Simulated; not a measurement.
# What HF and r²SCAN cost for CH5B3

CH5B3 (SMILES BB[B+][CH2]) has 9 atoms, and is taken here with a charge of +1 and with spin multiplicity 2. A run at the r²SCAN-D4/def2-SVP level (81 basis functions) finished in 5.7 s, on 1 thread of an Arm Neoverse N1. Every run below took under ten seconds.

Neighbour distances: B–C 1.41 Å, B–B 1.57 to 1.61 Å, C–H 1.08 to 1.09 Å, B–H 1.16 to 1.17 Å. Single points, run with an electronic-structure code. Settings: unrestricted. Hardware for each run: 1 thread of an Arm Neoverse N1.
- r²SCAN-D4 (def2-SVP, 81 functions; no search from other starts): 5.7 s; energy −115.04136 hartree
- HF (STO-3G, 25 functions): 0.36 s; energy −113.07935 hartree

No cost ratio is given, since the runs differ in settings.

The r²SCAN-D4/def2-SVP run was launched with `dft run input.yaml --threads 1 --pin off --max-ram 2610MiB --events-out events.jsonl --progress --plain --runs-dir runs`.

Times are wall-clock times, each measured once on a host shared with other jobs, which makes it rough. The times of the program are those of a development build of December 2026. Unless noted, its times include a search for a lower state from other starts. Results belong to these settings; their convergence is not shown here.
